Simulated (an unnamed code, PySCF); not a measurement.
# What CCSD(T) cost for C4H12Ge

C4H12Ge (SMILES C[CH2][GeH]([CH3])[CH3]) has 17 atoms, and is taken here as neutral and with spin multiplicity 1. A run at the CCSD(T)/def2-SVP level (148 basis functions) took 32 s in the unnamed code, on 2 threads of an Intel Xeon Platinum 8488C (Sapphire Rapids).

Neighbour distances: Ge–C 1.98 Å, C–C 1.53 Å, Ge–H 1.56 Å, C–H 1.09 to 1.10 Å. Single points, run with the unnamed code. Each run used 2 threads of an Intel Xeon Platinum 8488C (Sapphire Rapids).

| Method | Basis | Energy (hartree) | Correlation energy (hartree) | HOMO–LUMO gap (eV) | Dipole (D) | Wall time | Notes |
| --- | --- | --- | --- | --- | --- | --- | --- |
| PBE0 | def2-SVPD (214 functions) | −2235.83542 | – | 8.41 | 0.57 | 7.8 s | also forces |
| MP2 | def2-TZVPP (340 functions) | −2234.88270 | −0.98402 | – | – | 11 s | 13 frozen orbitals |
| CCSD(T) | def2-SVP (148 functions) | −2234.37260 | −0.91221 | – | – | 32 s | 13 frozen orbitals |

No ratio to PBE0/def2-SVPD is drawn for MP2/def2-TZVPP or CCSD(T)/def2-SVP, since the runs differ in settings.

Another geometry was used too. Neighbour distances: Ge–C 1.98 to 1.99 Å, C–C 1.52 Å, Ge–H 1.52 Å, C–H 1.09 Å. TDDFT calculations with polarisability, run with PySCF 2.14.0 (with in-house routines). Settings: density fitting. Each run used 1 thread of an Intel Xeon Platinum 8488C (Sapphire Rapids).

| Method | Basis | Lowest singlet excitation (eV) | HOMO–LUMO gap (eV) | Notes |
| --- | --- | --- | --- | --- |
| B97-D | 3-21G (82 functions) | 8.24 | 8.11 | 6 singlets and 5 triplets |
| PBE0 | def2-SVPD (214 functions) | 7.25 | 8.35 | 6 singlets and 2 triplets |

Neighbour distances: Ge–C 1.98 to 1.99 Å, C–C 1.52 Å, Ge–H 1.52 Å, C–H 1.09 Å. Single point, run with the unnamed code. Settings: def2-SVP (148 functions); no search from other starts. r²SCAN-D4 took 1.7 s on 2 threads of an Intel Xeon Platinum 8488C (Sapphire Rapids). Result: energy −2236.17515 hartree.

The CCSD(T)/def2-SVP run was launched with `dft run input.yaml --threads 2 --pin off --max-ram 4350MiB --events-out events.jsonl --progress --plain --runs-dir runs`.

Times are wall-clock times, each measured once on a host shared with other jobs, which makes it rough. The unnamed code was a development build of December 2026, and later builds may differ in speed. Unless noted, its times include a search for a lower state from other starts. The results hold for the settings shown, and need not be converged.
